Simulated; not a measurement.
# Timings for BSiNH4F: HF and r²SCAN

BSiNH4F (SMILES B[Si](N)F) has 8 atoms, and is taken here as neutral and with spin multiplicity 2. A run at the r²SCAN-D4/def2-SVP level (80 basis functions) finished in 4.5 s, on 1 thread of an Arm Neoverse V1.

Neighbour distances include: Si–F 1.63 Å, Si–N 1.71 Å, B–Si 1.86 Å, N–H 1.00 to 1.01 Å. Single points, computed with an electronic-structure code. Settings: unrestricted. Each run used 1 thread of an Arm Neoverse V1.

| Method | Basis | Energy (hartree) | Wall time | Notes |
| --- | --- | --- | --- | --- |
| r²SCAN-D4 | def2-SVP (80 functions) | −471.01642 | 4.5 s | no search from other starts |
| HF | STO-3G (28 functions) | −464.03626 | 0.22 s |  |

No cost ratio is given, since the runs differ in settings.

The r²SCAN-D4/def2-SVP run was launched with `dft run input.yaml --threads 1 --pin off --max-ram 2610MiB --events-out events.jsonl --progress --plain --runs-dir runs`.

Times are wall-clock times, each measured once on a shared host, where other jobs can slow it. The times of the program are those of a development build of December 2026. Unless noted, its times include a search for a lower state from other starts. The results hold for the settings shown, and need not be converged.
